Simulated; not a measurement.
# C6H8AsCu: results and run times by method

C6H8AsCu has 16 atoms, and is taken here as neutral and with spin multiplicity 1. A run at the CCSD(T)/def2-SVP level (187 basis functions) took 8.5 s, on one NVIDIA H100 GPU and 2 threads of an AMD EPYC 7R13 (Zen 3), building on an earlier run.

Neighbour distances include: Cu–As 2.29 Å, Cu–C 1.89 Å, C–C 1.40 to 1.41 Å, As–H 1.51 Å. Single points, computed with an electronic-structure code. Settings: no search from other starts.

| Method | Basis | Energy (hartree) | Correlation energy (hartree) | HOMO–LUMO gap (eV) | Dipole (D) | Wall time | Hardware | Notes |
| --- | --- | --- | --- | --- | --- | --- | --- | --- |
| LDA | def2-TZVP (327 functions) | −4101.72197 | – | 3.46 | – | 8.0 s | 1 × NVIDIA H100 + 2 threads, AMD EPYC 7R13 (Zen 3) | started from an earlier run |
| PBE-D4 | def2-TZVP (327 functions) | −4109.05779 | – | 3.42 | – | 8.5 s | 1 × NVIDIA H100 + 2 threads, AMD EPYC 7R13 (Zen 3) | started from an earlier run |
| r²SCAN-D4 | def2-TZVP (327 functions) | −4109.77203 | – | 3.65 | – | 9.6 s | 1 × NVIDIA H100 + 2 threads, AMD EPYC 7R13 (Zen 3) | started from an earlier run |
| HF | 6-31G (124 functions) | −4104.20565 | – | 9.49 | – | 2.7 s | 2 threads, AMD EPYC 7R13 (Zen 3) |  |
| LC-ωPBE | def2-TZVP (327 functions) | −4109.23519 | – | 9.87 | – | 8.5 s | 1 × NVIDIA H100 + 2 threads, AMD EPYC 7R13 (Zen 3) | started from an earlier run |
| PBE0-D4 | def2-TZVP (327 functions) | −4109.13418 | – | 5.30 | 6.32 | 14 s | 1 × NVIDIA H100 + 2 threads, AMD EPYC 7R13 (Zen 3) | started from an earlier run; also forces |
| ωB97X-V | def2-TZVP (327 functions) | −4109.48498 | – | 9.46 | – | 17 s | 1 × NVIDIA H100 + 2 threads, AMD EPYC 7R13 (Zen 3) | started from an earlier run |
| MP2 | def2-TZVP (327 functions) | −4106.72145 | −1.68233 | – | – | 6.0 s | 1 × NVIDIA H100 + 2 threads, AMD EPYC 7R13 (Zen 3) | 24 frozen orbitals; started from an earlier run |
| RPA@PBE | def2-TZVP (327 functions) | −4107.40030 | −2.48535 | – | – | 8.0 s | 1 × NVIDIA H100 + 2 threads, AMD EPYC 7R13 (Zen 3) | 24 frozen orbitals; started from an earlier run |
| CCSD(T) | def2-SVP (187 functions) | −4105.72196 | −1.43698 | – | – | 8.5 s | 1 × NVIDIA H100 + 2 threads, AMD EPYC 7R13 (Zen 3) | 24 frozen orbitals; started from an earlier run |

No ratio to PBE-D4/def2-TZVP is drawn for the higher levels, because of different settings or a start from an earlier run.

The CCSD(T)/def2-SVP run was launched with `dft run in.yaml --threads 2 --pin off --events-out ev --progress --plain --max-ram 32768MiB --backend cuda --devices 0, --max-vram 18GiB`.

Each time is the wall time of a single run on a shared host, where other jobs can slow it. Other jobs may have used the GPU too. The program was a development build of December 2026, and later builds may differ in speed. The results hold for the settings shown, and need not be converged.
